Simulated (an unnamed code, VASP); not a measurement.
# PtHgF6 at 2 levels of theory: results, times and hardware

The system is a crystal of composition PtHgF6. A relaxation of cell and atoms at the r²SCAN+rVV10 level (8 atoms, 8×4×4 k mesh) needed 2.3 min in the unnamed code, on 4 threads of an Arm Neoverse V1.

Starting cell: 8 atoms, space group Amm2, edges of 3.129, 5.958 and 5.958 Å, angles of 78.9°, 90° and 90°, 13.63 Å³ per atom. Relaxation of cell and atoms, run with the unnamed code. Settings: plane waves to 500 eV with PAW; an 8×4×4 k mesh; no spin polarisation. r²SCAN+rVV10 took 2.3 min on 4 threads of an Arm Neoverse V1. Result: relaxed volume 12.48 Å³/atom, no gap.

The cell is the same as at the start above. Single point with forces, stress and fields on a grid, run with VASP 6.6.1. Settings: plane waves to 600 eV with PAW (F, Hg, Pt); a 6×4×4 k mesh; no spin polarisation; PBEsol with 1 MPI rank on an Intel Xeon. Result: no gap, pressure 0.6 GPa, largest force 0.139 eV/Å.

The r²SCAN+rVV10 run was launched with `dft run input.yaml --threads 4 --pin off --max-ram 4608MiB --backend cpu --events-out ev --progress --plain --runs-dir out`.

Each time is the wall time of a single run on a host shared with other jobs, which makes it rough. The unnamed code was a development build of December 2026, and later builds may differ in speed. The results hold for the settings shown, and need not be converged.
